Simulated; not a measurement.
# What PBE and CCSDT(Q) cost for CHGaN

CHGaN has 4 atoms, and is taken here as neutral and with spin multiplicity 4, which need not be its ground state. A run at the CCSDT(Q)/cc-pVDZ level (60 basis functions) took 5.5 min, on 1 thread of an AMD EPYC. Every run below took under ten minutes.

Neighbour distances: Ga–C 2.07 Å, C–N 1.21 Å, N–H 1.02 Å. Single points, run with an electronic-structure code. Each run used 1 thread of an AMD EPYC.

| Method | Basis | Energy (hartree) | Correlation energy (hartree) | Wall time | Notes |
| --- | --- | --- | --- | --- | --- |
| LDA | cc-pVDZ (60 functions) | −2014.28059 | – | 2.1 s | unrestricted |
| PBE | cc-pVDZ (60 functions) | −2017.71993 | – | 3.9 s | unrestricted |
| r²SCAN | cc-pVDZ (60 functions) | −2018.06044 | – | 11 s | unrestricted |
| HF | cc-pVDZ (60 functions) | −2015.99030 | – | 12 s | unrestricted |
| B3LYP | cc-pVDZ (60 functions) | −2018.16361 | – | 7.0 s | unrestricted |
| PBE0 | cc-pVDZ (60 functions) | −2017.75547 | – | 7.0 s | unrestricted |
| ωB97M-V | cc-pVDZ (60 functions) | −2017.97603 | – | 30 s | unrestricted |
| B2PLYP | cc-pVDZ (60 functions) | −2017.60906 | – | 19 s | 16 frozen orbitals; unrestricted |
| MP2 | 6-31G (49 functions) | −2015.86555 | −0.21817 | 18 s | 16 frozen orbitals; restricted open-shell |
| RPA@PBE | cc-pVDZ (60 functions) | −2016.45861 | −0.51942 | 6.5 s | 16 frozen orbitals; unrestricted |
| MRCISD+Q(5,8) | STO-3G (29 functions) | −1992.80353 | – | 7.0 s | frozen core; restricted open-shell; no search from other starts |
| CCSD(T) | cc-pVDZ (60 functions) | −2016.33106 | −0.34077 | 39 s | 16 frozen orbitals; unrestricted |
| CCSDT(Q) | cc-pVDZ (60 functions) | −2016.33406 | −0.34376 | 5.5 min | 16 frozen orbitals; unrestricted |

No ratio to PBE/cc-pVDZ is drawn for the higher levels, because of different settings or searches for a lower state. CCSDT(Q)/cc-pVDZ lies 3.00 millihartree below CCSD(T)/cc-pVDZ.

The CCSDT(Q)/cc-pVDZ run was launched with `dft run in.yaml --threads 1 --pin off --events-out ev --progress --plain --max-ram 2393MiB`.

Each time is the wall time of a single run on a host shared with other jobs, which makes it rough. The times of the program are those of a development build of December 2026. Unless noted, its times include a search for a lower state from other starts. The results hold for the settings shown, and need not be converged.
